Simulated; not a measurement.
# C3H7FOSi: results and run times by method

C3H7FOSi (SMILES C[SiH](F)CC=O) has 13 atoms, and is taken here as neutral and with spin multiplicity 1. A run at the CCSD(T)/def2-SVP level (123 basis functions) took 11 s, on 2 threads of an Intel Xeon 6975P-C (Granite Rapids). Every run below took under a minute.

Neighbour distances include: Si–F 1.64 Å, Si–C 1.86 to 1.90 Å, C–O 1.21 Å, C–C 1.50 Å. Single points, run with an electronic-structure code. Hardware for each run: 2 threads of an Intel Xeon 6975P-C (Granite Rapids).

| Method | Basis | Energy (hartree) | Correlation energy (hartree) | Wall time | Notes |
| --- | --- | --- | --- | --- | --- |
| MP2 | def2-TZVPP (295 functions) | −582.23439 | −1.10569 | 9.0 s | 10 frozen orbitals |
| CCSD(T) | def2-SVP (123 functions) | −581.62188 | −0.95290 | 11 s | 10 frozen orbitals |

No cost ratio is given, since the runs differ in settings.

Another geometry was used too. Neighbour distances include: Si–F 1.62 Å, Si–C 1.89 to 1.92 Å, C–O 1.20 Å, C–C 1.48 Å. Single point, run with an electronic-structure code. Settings: def2-SVP (123 functions); no search from other starts. r²SCAN-D4 took 1.7 s on 2 threads of an Intel Xeon 6975P-C (Granite Rapids). Result: energy −582.66475 hartree, HOMO–LUMO gap 4.41 eV.

The CCSD(T)/def2-SVP run was launched with `dft run input.yaml --threads 2 --pin off --max-ram 5220MiB --events-out events.jsonl --progress --plain --runs-dir runs`.

Times are wall-clock times, each measured once on a shared host, where other jobs can slow it. The program was a development build of December 2026, and later builds may differ in speed. Unless noted, its times include a search for a lower state from other starts. The results hold for the settings shown, and need not be converged.
